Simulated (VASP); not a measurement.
AgBiBr4 at 2 levels of theory: results, times and hardware

The system is a crystal of composition AgBiBr4. A run at the r²SCAN level (6 atoms, 8×8×8 k mesh) took 9.4 min in VASP, with 1 MPI rank on an AMD EPYC (Zen 5). Every run below took under ten minutes.

Cell: 6 atoms, space group F-43m, edges of 6.279 Å, angles of 60°, 29.17 Å³ per atom. Single points with forces and stress, run with VASP 6.6.1. Settings: an 8×8×8 k mesh; no spin polarisation. Each run used 1 MPI rank on an AMD EPYC (Zen 5).

Method  Basis                       Gap (eV)  Pressure (GPa)  Largest force (eV/Å)  Wall time  Notes
PBE     PAW (Ag, Bi_d, Br), 500 eV  none      0.0             0.003                 2.5 min    also fields on a grid
r²SCAN  PAW (Ag, Bi_d, Br), 550 eV  none      −0.3            0.006                 9.4 min

No ratio is drawn from the two times, since the runs differ in settings. The time of r²SCAN includes a first step with PBE, which took 2.4 min.

Each step of the r²SCAN run was launched with:
    mpirun -np 1 vasp_std > vasp.out

Each time is the wall time of a single run on a host shared with other jobs, which makes it rough. The results hold for the settings shown, and need not be converged.
